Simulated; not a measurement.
# CH7Ge: results and run times by method

CH7Ge has 9 atoms, and is taken here as neutral and with spin multiplicity 2. A run at the CCSD(T)/def2-TZVPP level (177 basis functions) finished in 1.7 min, on 4 threads of an Arm Neoverse V1. Every run below took under five minutes.

Neighbour distances: Ge–H 1.54 Å, C–H 1.09 Å. No bond of normal length joins CH4 and GeH3, which come within 3.05 Å. Single points, run with an electronic-structure code. Settings: unrestricted. Each run used 4 threads of an Arm Neoverse V1.

| Method | Basis | Energy (hartree) | Correlation energy (hartree) | Wall time | Notes |
| --- | --- | --- | --- | --- | --- |
| BLYP-D4 | def2-TZVPP (177 functions) | −2119.30372 | – | 1.6 s |  |
| PBE-D4 | def2-TZVPP (177 functions) | −2118.88984 | – | 1.6 s |  |
| B97M-V | def2-TZVPP (177 functions) | −2118.88975 | – | 6.5 s |  |
| r²SCAN-D4 | def2-TZVPP (177 functions) | −2119.23856 | – | 3.1 s |  |
| HF | STO-3G (30 functions) | −2093.16544 | – | 0.10 s |  |
| B3LYP-D4 | def2-TZVPP (177 functions) | −2119.34315 | – | 2.1 s |  |
| PBE0-D4 | def2-TZVPP (177 functions) | −2118.95915 | – | 2.0 s |  |
| ωB97M-V | def2-TZVPP (177 functions) | −2119.10915 | – | 7.0 s |  |
| B2PLYP | def2-TZVPP (177 functions) | −2118.85924 | – | 3.3 s | 10 frozen orbitals |
| MP2 | def2-QZVPP (356 functions) | −2118.05186 | −0.72446 | 12 s | 10 frozen orbitals |
| RPA@PBE | def2-TZVPP (177 functions) | −2118.03865 | −0.79362 | 3.2 s | 10 frozen orbitals |
| CCSD(T) | def2-TZVPP (177 functions) | −2117.78359 | −0.50113 | 1.7 min | 10 frozen orbitals |

No ratio to PBE-D4/def2-TZVPP is drawn for the higher levels, because of different settings or searches for a lower state.

The CCSD(T)/def2-TZVPP run was launched with `dft run in.yaml --threads 4 --pin off --events-out ev --progress --plain --max-ram 9574MiB`.

Each time is the wall time of a single run on a host shared with other jobs, which makes it rough. The times of the program are those of a development build of December 2026. Unless noted, its times include a search for a lower state from other starts. The results hold for the settings shown, and need not be converged.
